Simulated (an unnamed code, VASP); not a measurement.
# Ta2MnSb2O: PBE and r²SCAN

The system is a crystal of composition Ta2MnSb2O. A run at the r²SCAN level (6 atoms, 12×12×4 k mesh) took 6.1 min in the unnamed code, on 1 thread of an Arm Neoverse N1.

Starting cell: 6 atoms, space group P-3m1, edges of 4.177, 4.177 and 6.930 Å, angles of 90°, 90° and 120°, 17.45 Å³ per atom. Relaxation of cell and atoms, run with VASP 6.6.1. Further output: populations. Settings: plane waves to 600 eV with PAW (Mn_pv, O, Sb, Ta_pv); a 3×3×2 k mesh; spin-polarised; PBE. Result: relaxed volume 17.20 Å³/atom, no gap.

Another cell: 6 atoms, space group P-3m1, edges of 3.517, 3.517 and 10.067 Å, angles of 90°, 90° and 120°, 17.98 Å³ per atom. Single point with forces, stress and populations, computed with the unnamed code. Settings: plane waves to 500 eV with PAW; a 12×12×4 k mesh; spin-polarised. r²SCAN took 6.1 min on 1 thread of an Arm Neoverse N1. Result: no gap, pressure −0.5 GPa, largest force 0.454 eV/Å, net moment 3.78 μB.

The r²SCAN run was launched with `dft run input.yaml --threads 1 --pin off --max-ram 2560MiB --backend cpu --events-out ev --progress --plain --runs-dir out`.

Each time is the wall time of a single run on a host shared with other jobs, which makes it rough. The unnamed code was a development build of December 2026, and later builds may differ in speed. With spin, its times can include a search for a lower state. The 3×3×2 mesh is coarse, and a denser one would cost more. Some runs may not have reached the lowest state. The results hold for the settings shown, and need not be converged.
